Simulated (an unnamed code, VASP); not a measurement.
# What r²SCAN cost for TaPt2N3

The system is a crystal of composition TaPt2N3. A relaxation of cell and atoms at the r²SCAN+rVV10 level (6 atoms, 6×6×8 k mesh) took 31 min in VASP, with 1 MPI rank on an AMD EPYC (Zen 5).

Starting cell: 6 atoms, space group P6/mmm, edges of 5.062, 5.062 and 3.184 Å, angles of 90°, 90° and 120°, 11.77 Å³ per atom. Relaxation of cell and atoms, run with VASP 6.6.1. Settings: plane waves to 660 eV with PAW (N, Pt, Ta_pv); a 6×6×8 k mesh; no spin polarisation. r²SCAN+rVV10 took 31 min with 1 MPI rank on an AMD EPYC (Zen 5). Result: relaxed volume 11.96 Å³/atom, no gap.

The time of r²SCAN+rVV10 includes a first relaxation with PBE, which took 5.5 min.

Starting cell: 6 atoms, space group P6/mmm, edges of 5.105, 5.105 and 2.817 Å, angles of 90°, 90° and 120°, 10.60 Å³ per atom. Relaxation of cell and atoms, run with the unnamed code. Settings: plane waves to 420 eV with PAW; a 6×6×8 k mesh; no spin polarisation; PBEsol. Result: relaxed volume 11.77 Å³/atom, no gap.

Each step of the r²SCAN+rVV10 run was launched with `mpirun -np 1 vasp_std > vasp.out`.

Each time is the wall time of a single run on a shared host, where other jobs can slow it. The unnamed code was a development build of December 2026. The results hold for the settings shown, and need not be converged.
